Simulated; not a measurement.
# How long does PBE0 take for C2H9GeN?

C2H9GeN (SMILES [CH3][GeH]([CH3])[NH2]) has 13 atoms, and is taken here as neutral and with spin multiplicity 3, which need not be its ground state. A run at the PBE0/def2-TZVPD level (246 basis functions) took 14 s, on 2 threads of an Arm Neoverse V2. Every run below took under a minute.

Neighbour distances include: Ge–N 1.87 Å, Ge–C 1.96 to 1.98 Å, Ge–H 1.56 Å, N–H 1.03 Å. Single point, computed with an electronic-structure code. Settings: def2-TZVPD (246 functions); unrestricted. PBE0 took 14 s on 2 threads of an Arm Neoverse V2. Result: energy −2212.82846 hartree.

Another geometry was used too. Neighbour distances include: Ge–N 1.83 Å, Ge–C 1.97 to 1.99 Å, Ge–H 1.51 Å, N–H 1.01 Å. Single point, computed with an electronic-structure code. Settings: def2-SVP (119 functions); unrestricted; no search from other starts. r²SCAN-D4 took 3.9 s on 2 threads of an Arm Neoverse V2. Result: energy −2212.72856 hartree.

The PBE0/def2-TZVPD run was launched with `dft run input.yaml --threads 2 --pin off --max-ram 4350MiB --events-out events.jsonl --progress --plain --runs-dir runs`.

Each time is the wall time of a single run on a host shared with other jobs, which makes it rough. The program was a development build of December 2026, and later builds may differ in speed. Unless noted, its times include a search for a lower state from other starts. The results hold for the settings shown, and need not be converged.
